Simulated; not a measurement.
MoO3F: results and run times by method

MoO3F has 5 atoms, and is taken here with a charge of −1 and with spin multiplicity 3, which need not be its ground state. A run at the MP2/def2-TZVPP level (180 basis functions) finished in 3.5 s, on 4 threads of an Arm Neoverse V2. Every run below took under a minute.

Neighbour distances: Mo–F 1.91 Å, Mo–O 1.73 Å. Single points, run with an electronic-structure code. Settings: unrestricted; no search from other starts; core potential. Each one ran with 4 threads of an Arm Neoverse V2.

Method     Basis                       Energy (hartree)  Correlation energy (hartree)  Wall time  Notes
PBE-D4     def2-TZVPD (200 functions)  −393.74108        –                             7.5 s      started from an earlier run
r²SCAN-D4  def2-TZVPD (200 functions)  −393.90536        –                             18 s       started from an earlier run
PBE0-D4    def2-TZVPD (200 functions)  −393.64634        –                             14 s
MP2        def2-TZVPP (180 functions)  −393.22349        −1.45273                      3.5 s      4 frozen orbitals

No ratio to PBE-D4/def2-TZVPD is drawn for r²SCAN-D4/def2-TZVPD, PBE0-D4/def2-TZVPD or MP2/def2-TZVPP, because of different settings or a start from an earlier run. The highest filled level lies above zero in at least one run, where the extra charge is then held only by the finite basis. ⟨S²⟩ of the unrestricted determinant reaches 2.31, against 2.00 for a pure spin state.

The MP2/def2-TZVPP run was launched with:
    dft run in.yaml --threads 4 --pin off --events-out ev --progress --plain --max-ram 3916MiB

Each time is the wall time of a single run on a shared host, where other jobs can slow it. The times of the program are those of a development build of December 2026. The results hold for the settings shown, and need not be converged.
